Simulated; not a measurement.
# The cost of calculations on C2H4GeO

C2H4GeO (SMILES [GeH3][C]1=CO1) has 8 atoms, and is taken here as neutral and with spin multiplicity 1. A run at the CCSD(T)/def2-TZVPP level (197 basis functions) finished in 78 s, on 2 threads of an AMD EPYC 9B14. Every run below took under five minutes.

Neighbour distances include: Ge–C 1.90 Å, C–O 1.33 to 1.73 Å, C–C 1.29 Å, Ge–H 1.53 Å. Single points, run with an electronic-structure code. Hardware for each run: 2 threads of an AMD EPYC 9B14.

| Method | Basis | Energy (hartree) | Correlation energy (hartree) | HOMO–LUMO gap (eV) | Dipole (D) | Wall time | Notes |
| --- | --- | --- | --- | --- | --- | --- | --- |
| LDA | def2-TZVPP (197 functions) | −2226.32755 | – | 2.60 | – | 1.1 s |  |
| revPBE-D4 | def2-TZVPP (197 functions) | −2230.57254 | – | 2.73 | – | 1.6 s |  |
| B97M-V | def2-TZVPP (197 functions) | −2230.34848 | – | 3.38 | – | 6.5 s |  |
| r²SCAN-D4 | def2-TZVPP (197 functions) | −2230.66211 | – | 3.17 | 2.03 | 3.4 s | also forces |
| HSE06-D4 | def2-TZVPP (197 functions) | −2230.30791 | – | 4.34 | – | 2.6 s |  |
| PBE0-D4 | def2-TZVPP (197 functions) | −2230.31543 | – | 5.13 | – | 2.4 s |  |
| r²SCAN0-D4 | def2-TZVPP (197 functions) | −2230.61355 | – | 5.43 | – | 3.7 s |  |
| PBE-QIDH | def2-TZVPP (197 functions) | −2229.95628 | – | – | – | 4.4 s | 12 frozen orbitals |
| MP2 | def2-QZVPP (380 functions) | −2229.35073 | −1.11284 | – | – | 17 s | 12 frozen orbitals |
| RPA@PBE | def2-TZVPP (197 functions) | −2229.40758 | −1.28765 | – | – | 3.7 s | 12 frozen orbitals |
| CCSD(T) | def2-TZVPP (197 functions) | −2229.05560 | −0.86695 | – | – | 78 s | 12 frozen orbitals |

At the same numerical settings on the same kind of machine, PBE-QIDH/def2-TZVPP took about 4.2 times as long as LDA/def2-TZVPP, RPA@PBE/def2-TZVPP about 3.5 times and CCSD(T)/def2-TZVPP about 74 times. No ratio to LDA/def2-TZVPP is drawn for r²SCAN-D4/def2-TZVPP or MP2/def2-QZVPP, since the runs differ in settings.

The CCSD(T)/def2-TZVPP run was launched with `dft run in.yaml --threads 2 --pin off --events-out ev --progress --plain --max-ram 4352MiB`.

Each time is the wall time of a single run on a shared host, where other jobs can slow it. The program was a development build of December 2026, and later builds may differ in speed. Unless noted, its times include a search for a lower state from other starts. The results hold for the settings shown, and need not be converged.
